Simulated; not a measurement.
# The cost of calculations on SiPNO

SiPNO (SMILES O=P[N+]#[Si]) has 4 atoms, and is taken here with a charge of +1 and with spin multiplicity 2. A run at the MP2/def2-TZVPP level (146 basis functions) needed 51 s, on 1 thread of an Intel Xeon at 2.5 GHz (Skylake/Cascade Lake). Every run below took under a minute.

Neighbour distances: P–O 1.49 Å, P–N 1.59 Å, Si–N 1.64 Å. Single points, run with an electronic-structure code. Settings: unrestricted. Each one ran with 1 thread of an Intel Xeon at 2.5 GHz (Skylake/Cascade Lake).
- PBE0 (def2-TZVPD, 163 functions; also forces): 23 s; energy −760.18018 hartree
- MP2 (def2-TZVPP, 146 functions; 12 frozen orbitals): 51 s; energy −759.38125 hartree, correlation energy −0.61525 hartree
- CCSD(T) (def2-SVP, 64 functions; 12 frozen orbitals): 20 s; energy −758.91104 hartree, correlation energy −0.54658 hartree

No ratio to PBE0/def2-TZVPD is drawn for MP2/def2-TZVPP or CCSD(T)/def2-SVP, since the runs differ in settings. The T1 diagnostic reaches 0.046, so coupled cluster is less dependable here than usual.

Another geometry was used too. Neighbour distances: P–O 1.44 Å, P–N 1.63 Å, Si–N 1.63 Å. Single point, run with an electronic-structure code. Settings: def2-SVP (64 functions); unrestricted; no search from other starts. r²SCAN-D4 took 7.2 s on 1 thread of an Intel Xeon at 2.5 GHz (Skylake/Cascade Lake). Result: energy −760.06166 hartree.

A busy host probably lengthened the run of r²SCAN-D4.

The MP2/def2-TZVPP run was launched with `dft run input.yaml --threads 1 --pin off --max-ram 2610MiB --events-out events.jsonl --progress --plain --runs-dir runs`.

Each time is the wall time of a single run on a host shared with other jobs, which makes it rough. The program was a development build of December 2026, and later builds may differ in speed. Unless noted, its times include a search for a lower state from other starts. Results belong to these settings; their convergence is not shown here.
